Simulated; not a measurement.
# C4H4OS at 8 levels of theory: results, times and hardware

C4H4OS (SMILES O=C1CC=CS1) has 10 atoms, and is taken here as neutral and with spin multiplicity 1. A run at the CCSD(T)/def2-TZVPP level (253 basis functions) finished in 3.5 min, on 4 threads of an Arm Neoverse V1.

Neighbour distances: C–S 1.75 to 1.80 Å, C–O 1.19 Å, C–C 1.33 to 1.52 Å, C–H 1.08 to 1.10 Å. Single points, run with an electronic-structure code. Each run used 4 threads of an Arm Neoverse V1.

| Method | Basis | Energy (hartree) | Correlation energy (hartree) | HOMO–LUMO gap (eV) | Dipole (D) | Wall time | Notes |
| --- | --- | --- | --- | --- | --- | --- | --- |
| PBE-D4 | def2-TZVPP (253 functions) | −627.90666 | – | 3.77 | 3.29 | 3.0 s | also forces |
| r²SCAN-D4 | def2-TZVPP (253 functions) | −628.18970 | – | 4.14 | 3.44 | 6.0 s | also forces |
| PBE0-D4 | def2-TZVPP (253 functions) | −627.94390 | – | 5.83 | – | 3.6 s |  |
| ωB97M-V | def2-TZVPP (253 functions) | −628.23549 | – | 10.11 | 3.49 | 14 s | also forces |
| ωB97X-V | def2-TZVPP (253 functions) | −628.20703 | – | 10.31 | – | 9.0 s |  |
| B2PLYP | def2-TZVPP (253 functions) | −628.02622 | – | – | – | 7.5 s | 10 frozen orbitals |
| MP2 | def2-QZVPP (475 functions) | −627.40530 | −1.10606 | – | – | 31 s | 10 frozen orbitals |
| CCSD(T) | def2-TZVPP (253 functions) | −627.39328 | −1.11514 | – | – | 3.5 min | 10 frozen orbitals |

On like hardware and at like settings, r²SCAN-D4/def2-TZVPP took about 2.0 times as long as PBE-D4/def2-TZVPP, and ωB97M-V/def2-TZVPP about 4.7 times. No ratio to PBE-D4/def2-TZVPP is drawn for the other higher levels, since the runs differ in settings.

Neighbour distances at the start: C–S 1.77 to 1.84 Å, C–O 1.21 Å, C–C 1.35 to 1.53 Å, C–H 1.10 to 1.11 Å. Geometry optimisations, computed with an electronic-structure code.

| Method | Basis | Energy (hartree) | Dipole (D) | Wall time | Hardware |
| --- | --- | --- | --- | --- | --- |
| r²SCAN-D4 | def2-SVP (108 functions) | −627.78841 | 3.31 | 42 s | 1 thread, Intel Xeon Platinum 8259CL (Cascade Lake) |
| PBE0-D4 | def2-TZVP (216 functions) | −627.94246 | 3.50 | 33 s | 4 threads, Arm Neoverse V1 |

No ratio is drawn from the two times, since the runs differ in hardware and settings.

The CCSD(T)/def2-TZVPP run was launched with `dft run in.yaml --threads 4 --pin off --events-out ev --progress --plain --max-ram 10444MiB`.

Each time is the wall time of a single run on a host shared with other jobs, which makes it rough. The times of the program are those of a development build of December 2026. Unless noted, its times include a search for a lower state from other starts. Results belong to these settings; their convergence is not shown here.
